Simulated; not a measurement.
CNaO2 at 11 levels of theory: results, times and hardware

CNaO2 has 4 atoms, and is taken here with a charge of +1 and with spin multiplicity 1. A run at the CCSD(T)/def2-TZVPPD level (152 basis functions) needed 11 s, on 2 threads of an Arm Neoverse V1. Every run below took under a minute.

Neighbour distances: Na–O 2.24 Å, C–O 1.14 to 1.17 Å. Single points, run with an electronic-structure code. Each one ran with 2 threads of an Arm Neoverse V1.

Method     Basis                        Energy (hartree)  Correlation energy (hartree)  HOMO–LUMO gap (eV)  Wall time  Notes
PBE-D4     def2-TZVPPD (152 functions)  −350.46570        –                             –                   1.4 s
revPBE-D4  def2-TZVPPD (152 functions)  −350.68969        –                             –                   1.4 s
B97M-V     def2-TZVPPD (152 functions)  −350.69379        –                             –                   6.0 s
r²SCAN-D4  def2-TZVPPD (152 functions)  −350.65663        –                             –                   2.7 s
HF         STO-3G (24 functions)        −344.88504        –                             –                   0.10 s
HSE06-D4   def2-TZVPPD (152 functions)  −350.45760        –                             –                   2.2 s
PBE0-D4    def2-TZVPPD (152 functions)  −350.47080        –                             9.67                2.0 s
ωB97M-V    def2-TZVPPD (152 functions)  −350.71426        –                             –                   6.5 s
B2PLYP     def2-TZVPPD (152 functions)  −350.58882        –                             –                   3.3 s      4 frozen orbitals
MP2        def2-QZVPPD (253 functions)  −350.24970        −0.82653                      –                   6.0 s      4 frozen orbitals
CCSD(T)    def2-TZVPPD (152 functions)  −350.19486        −0.78591                      –                   11 s       4 frozen orbitals

With matching settings and hardware, ωB97M-V/def2-TZVPPD took about 4.5 times as long as PBE-D4/def2-TZVPPD, B2PLYP/def2-TZVPPD about 2.2 times and CCSD(T)/def2-TZVPPD about 7.2 times. No ratio to PBE-D4/def2-TZVPPD is drawn for MP2/def2-QZVPPD, since the runs differ in settings.

The CCSD(T)/def2-TZVPPD run was launched with:
    dft run in.yaml --threads 2 --pin off --events-out ev --progress --plain --max-ram 5222MiB

Times are wall-clock times, each measured once on a host shared with other jobs, which makes it rough. The times of the program are those of a development build of December 2026. Unless noted, its times include a search for a lower state from other starts. Results belong to these settings; their convergence is not shown here.
